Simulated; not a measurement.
What HF and r²SCAN cost for CH2GeN

CH2GeN (SMILES [CH2]1[N]=[Ge-]1) has 5 atoms, and is taken here with a charge of −1 and with spin multiplicity 1. A run at the r²SCAN-D4/def2-SVPD level (94 basis functions) needed 1.5 s, on 2 threads of an Arm Neoverse V1. Every run below took under ten seconds.

Neighbour distances: Ge–N 1.76 Å, Ge–C 1.94 Å, C–N 1.45 Å, C–H 1.12 Å. Single points, computed with an electronic-structure code. Hardware for each run: 2 threads of an Arm Neoverse V1.

Method     Basis                     Energy (hartree)  Wall time  Notes
r²SCAN-D4  def2-SVPD (94 functions)  −2170.62970       1.5 s      no search from other starts
HF         STO-3G (30 functions)     −2143.81402       0.12 s

No cost ratio is given, since the runs differ in settings.

The r²SCAN-D4/def2-SVPD run was launched with:
    dft run input.yaml --threads 2 --pin off --max-ram 4350MiB --events-out events.jsonl --progress --plain --runs-dir runs

Each time is the wall time of a single run on a shared host, where other jobs can slow it. The program was a development build of December 2026, and later builds may differ in speed. Unless noted, its times include a search for a lower state from other starts. The results hold for the settings shown, and need not be converged.
